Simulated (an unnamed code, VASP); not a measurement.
# What HSE06 cost for Zn8Se4S4

The system is an interface cell of composition Zn8Se4S4. A run at the HSE06 level (16 atoms, 6×4×2 k mesh) needed 7.0 min in the unnamed code, on 4 threads of an Intel Xeon Platinum 8259CL (Cascade Lake).

Cell: 16 atoms, edges of 4.054, 5.733 and 15.578 Å, angles of 90°. Single points with fields on a grid, run with the unnamed code. Settings: no spin polarisation. Each one ran with 4 threads of an Intel Xeon Platinum 8259CL (Cascade Lake).
- r²SCAN (plane waves to 500 eV with PAW (an earlier set); 6×6×2 mesh; also forces): 75 s; gap 1.74 eV, largest force 0.026 eV/Å
- HSE06 (plane waves to 420 eV with PAW (an earlier set); 6×4×2 mesh): 7.0 min; gap 2.29 eV

No cost ratio is given, since the runs differ in settings.

The cell is the same as above. Single points with forces and stress, computed with VASP 6.6.1. Settings: a 6×6×2 k mesh; no spin polarisation. Each one ran with 1 MPI rank on an AMD EPYC (Zen 5).
- PBE (plane waves to 400 eV with PAW (S, Se, Zn)): gap 1.21 eV, largest force 0.005 eV/Å
- r²SCAN (plane waves to 440 eV with PAW (S, Se, Zn); also fields on a grid): gap 1.74 eV, largest force 0.047 eV/Å

The HSE06 run was launched with `dft run input.yaml --threads 4 --pin off --max-ram 10240MiB --backend cpu --events-out ev --progress --plain --runs-dir out`.

Each time is the wall time of a single run on a host shared with other jobs, which makes it rough. The unnamed code was a development build of December 2026, and later builds may differ in speed. Gaps lie between the cell's highest filled and lowest empty level on the k mesh. Results belong to these settings; their convergence is not shown here.
